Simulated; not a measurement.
# CuGa63HO96 at 3 levels of theory: results, times and hardware

The system is a supercell of composition CuGa63HO96. A run at the HSE06 level (161 atoms, 1×1×1 k mesh) took 2.7 min, on one NVIDIA H100 GPU and 4 threads of an AMD EPYC 7R13 (Zen 3), building on an earlier run. Every run below took under five minutes.

Cell: 161 atoms, edges of 12.456, 12.333 and 11.754 Å, angles of 90°, 103.7° and 90°, 10.90 Å³ per atom. Single points with forces, computed with an electronic-structure code. Settings: a 1×1×1 k mesh; spin-polarised; total moment held. Each one ran with one NVIDIA H100 GPU and 4 threads of an AMD EPYC 7R13 (Zen 3).

| Method | Basis | Gap (eV) | Largest force (eV/Å) | Net moment (μB) | Wall time | Notes |
| --- | --- | --- | --- | --- | --- | --- |
| PBE | PAW (an earlier set), 420 eV | 0.44 | 0.011 | 1.00 | 6.5 s | started from an earlier run |
| r²SCAN | PAW (an earlier set), 500 eV | 1.04 | 0.302 | 1.00 | 13 s |  |
| HSE06 | PAW (an earlier set), 420 eV | 3.12 | 0.507 | 1.00 | 2.7 min | started from an earlier run; also populations, field gradients and analysis of states |

No ratio to PBE is drawn for r²SCAN or HSE06, since the runs differ in settings. The gap is 2.68 eV wider with HSE06 than with PBE.

Each time is the wall time of a single run on a shared host, where other jobs can slow it. Other jobs may have used the GPU too. The program was a development build of December 2026, and later builds may differ in speed. With spin, its times can include a search for a lower state. Gaps lie between the cell's highest filled and lowest empty level on the k mesh. The results hold for the settings shown, and need not be converged.
